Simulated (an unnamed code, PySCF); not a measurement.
The cost of calculations on C4H5O2P

C4H5O2P (SMILES COc1cocp1) has 12 atoms, and is taken here as neutral and with spin multiplicity 1.

Neighbour distances: C–P 1.71 to 1.79 Å, C–O 1.33 to 1.41 Å, C–C 1.37 Å, C–H 1.07 to 1.10 Å. Single points, run with the unnamed code. Hardware for each run: 2 threads of an Arm Neoverse V2.

Method     Basis                     Energy (hartree)  Wall time  Notes
r²SCAN-D4  def2-SVP (127 functions)  −646.65897        2.4 s      no search from other starts
HF         STO-3G (44 functions)     −637.09091        0.22 s

No cost ratio is given, since the runs differ in settings.

Neighbour distances: C–P 1.71 to 1.79 Å, C–O 1.33 to 1.41 Å, C–C 1.37 Å, C–H 1.07 to 1.10 Å. NMR calculation with field gradients, computed with PySCF 2.14.0 (with in-house routines). Settings: pcSseg-1 (151 functions); density fitting; PBE0. Result: mean C shielding 45.3 ppm, mean H shielding 25.91 ppm, HOMO–LUMO gap 5.66 eV.

The r²SCAN-D4/def2-SVP run was launched with:
    dft run input.yaml --threads 2 --pin off --max-ram 4350MiB --events-out events.jsonl --progress --plain --runs-dir runs

Times are wall-clock times, each measured once on a host shared with other jobs, which makes it rough. The unnamed code was a development build of December 2026, and later builds may differ in speed. Unless noted, its times include a search for a lower state from other starts. The results hold for the settings shown, and need not be converged.
